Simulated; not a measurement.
# The cost of calculations on GaPH6O3

GaPH6O3 (SMILES O[PH2+][O][GaH2-][OH]) has 11 atoms, and is taken here as neutral and with spin multiplicity 1. A run at the r²SCAN-D4/def2-SVP level (122 basis functions) finished in 2.5 s, on 2 threads of an Arm Neoverse V2. Every run below took under ten seconds.

Neighbour distances include: Ga–O 1.80 to 2.02 Å, P–O 1.49 to 1.56 Å, Ga–H 1.54 Å, P–H 1.37 to 1.38 Å. Single points, computed with an electronic-structure code. Hardware for each run: 2 threads of an Arm Neoverse V2.
- r²SCAN-D4 (def2-SVP, 122 functions; no search from other starts): 2.5 s; energy −2494.87867 hartree, HOMO–LUMO gap 6.20 eV
- HF (STO-3G, 48 functions): 0.26 s; energy −2462.73344 hartree

No ratio is drawn from the two times, since the runs differ in settings.

The r²SCAN-D4/def2-SVP run was launched with `dft run input.yaml --threads 2 --pin off --max-ram 5220MiB --events-out events.jsonl --progress --plain --runs-dir runs`.

Times are wall-clock times, each measured once on a shared host, where other jobs can slow it. The program was a development build of December 2026, and later builds may differ in speed. Unless noted, its times include a search for a lower state from other starts. Results belong to these settings; their convergence is not shown here.
